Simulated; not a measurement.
# GeN2H3F: results and run times by method

GeN2H3F (SMILES [F][Ge-]1[NH][NH2+]1) has 7 atoms, and is taken here as neutral and with spin multiplicity 1. A run at the CCSD(T)/def2-TZVP level (159 basis functions) needed 80 s, on 2 threads of an Intel Xeon at 2.5 GHz (Skylake/Cascade Lake).

Neighbour distances: Ge–F 1.88 Å, Ge–N 1.90 to 2.20 Å, N–N 1.45 Å, N–H 1.01 to 1.02 Å. Single points, run with an electronic-structure code. Hardware for each run: 2 threads of an Intel Xeon at 2.5 GHz (Skylake/Cascade Lake).
- r²SCAN-D4 (def2-SVP, 89 functions; no search from other starts): 3.6 s; energy −2287.61957 hartree
- HF (STO-3G, 36 functions): 0.74 s; energy −2258.95638 hartree

No cost ratio is given, since the runs differ in settings.

Another geometry was used too. Neighbour distances: Ge–F 1.79 Å, Ge–N 1.94 to 2.11 Å, N–N 1.45 Å, N–H 1.02 Å. Single point, computed with an electronic-structure code. Settings: def2-TZVP (159 functions). CCSD(T) (12 frozen orbitals) took 80 s on 2 threads of an Intel Xeon at 2.5 GHz (Skylake/Cascade Lake). Result: energy −2286.48738 hartree, correlation energy −0.94930 hartree.

The CCSD(T)/def2-TZVP run was launched with `dft run input.yaml --threads 2 --pin off --max-ram 4350MiB --events-out events.jsonl --progress --plain --runs-dir runs`.

Each time is the wall time of a single run on a host shared with other jobs, which makes it rough. The times of the program are those of a development build of December 2026. Unless noted, its times include a search for a lower state from other starts. The results hold for the settings shown, and need not be converged.
